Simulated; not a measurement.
# MnHg7Te7Br2 at 4 levels of theory: results, times and hardware

MnHg7Te7Br2 has 17 atoms, and is taken here as neutral and with spin multiplicity 6, which need not be its ground state. A run at the B3LYP-D4/def2-SVP level (501 basis functions) needed 21 s, on one NVIDIA H100 GPU and 2 threads of an AMD EPYC 7R13 (Zen 3), building on an earlier run. Every run below took under a minute.

Neighbour distances: Hg–Te 2.67 to 3.01 Å, Hg–Br 2.54 to 2.90 Å, Mn–Hg 3.27 Å, Mn–Te 2.75 to 2.90 Å. Single points, computed with an electronic-structure code. Settings: def2-SVP (501 functions); unrestricted; no search from other starts; density fitting; core potential; started from an earlier run. Each run used one NVIDIA H100 GPU and 2 threads of an AMD EPYC 7R13 (Zen 3).
- PBE-D4 (also forces): 22 s; energy −9248.96227 hartree, dipole 6.83 D
- r²SCAN-D4: 21 s; energy −9250.91004 hartree
- B3LYP-D4: 21 s; energy −9250.83486 hartree
- PBE0-D4: 25 s; energy −9249.01365 hartree

No ratio to PBE-D4 is drawn for r²SCAN-D4, B3LYP-D4 or PBE0-D4, since the runs differ in settings. A busy host probably lengthened the runs of r²SCAN-D4 and PBE0-D4.

The B3LYP-D4 run was launched with `dft run in.yaml --threads 2 --pin off --events-out ev --progress --plain --max-ram 32768MiB --backend cuda --devices 0, --max-vram 18GiB`.

Times are wall-clock times, each measured once on a shared host, where other jobs can slow it. Other jobs may have used the GPU too. The program was a development build of December 2026, and later builds may differ in speed. The results hold for the settings shown, and need not be converged.
